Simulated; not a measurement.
# How long does r²SCAN take for C5H10O3?

C5H10O3 (SMILES COC(C)(C)C(=O)O) has 18 atoms, and is taken here as neutral and with spin multiplicity 1. A run at the r²SCAN-D4/def2-SVP level (162 basis functions) took 2.8 s, on 4 threads of an Arm Neoverse V1. Every run below took under ten seconds.

Neighbour distances: C–O 1.20 to 1.42 Å, C–C 1.53 to 1.54 Å, O–H 0.97 Å, C–H 1.09 to 1.10 Å. Single points, computed with an electronic-structure code. Hardware for each run: 4 threads of an Arm Neoverse V1.

| Method | Basis | Energy (hartree) | Wall time | Notes |
| --- | --- | --- | --- | --- |
| r²SCAN-D4 | def2-SVP (162 functions) | −421.68731 | 2.8 s | no search from other starts |
| HF | STO-3G (50 functions) | −414.37067 | 0.26 s |  |

No ratio is drawn from the two times, since the runs differ in settings.

The r²SCAN-D4/def2-SVP run was launched with `dft run input.yaml --threads 4 --pin off --max-ram 7830MiB --events-out events.jsonl --progress --plain --runs-dir runs`.

Each time is the wall time of a single run on a host shared with other jobs, which makes it rough. The program was a development build of December 2026, and later builds may differ in speed. Unless noted, its times include a search for a lower state from other starts. Results belong to these settings; their convergence is not shown here.
